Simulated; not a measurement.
# Timings for CrF2: PBE, r²SCAN and more

The system is a crystal of composition CrF2. A run at the r²SCAN level (3 atoms, 7×7×5 k mesh) finished in 39 s, on 2 threads of an Arm Neoverse V2.

Cell: 3 atoms, space group P-3m1, edges of 3.036, 3.036 and 4.898 Å, angles of 90°, 90° and 120°, 13.04 Å³ per atom. Single points with forces, stress and bands on a path, computed with an electronic-structure code. Settings: a 7×7×5 k mesh; spin-polarised. Hardware for each run: 2 threads of an Arm Neoverse V2.

| Method | Basis | Gap (eV) | Pressure (GPa) | Largest force (eV/Å) | Net moment (μB) | Wall time |
| --- | --- | --- | --- | --- | --- | --- |
| PBE | PAW, 420 eV | none | 1.2 | 1.057 | 4.00 | 3.6 s |
| RPBE | PAW, 420 eV | none | 5.3 | 0.869 | 4.00 | 3.6 s |
| r²SCAN | PAW, 500 eV | 0.25 | −2.0 | 1.676 | 4.00 | 39 s |

No ratio to PBE is drawn for r²SCAN, since the runs differ in settings. The forces show that the atoms are well away from equilibrium.

The r²SCAN run was launched with `dft run input.yaml --threads 2 --pin off --max-ram 5632MiB --backend cpu --events-out ev --progress --plain --runs-dir out`.

Times are wall-clock times, each measured once on a host shared with other jobs, which makes it rough. The times of the program are those of a development build of December 2026. With spin, its times can include a search for a lower state. Gaps are read on the k mesh, which can miss the band edges. Some runs may not have reached the lowest state. Results belong to these settings; their convergence is not shown here.
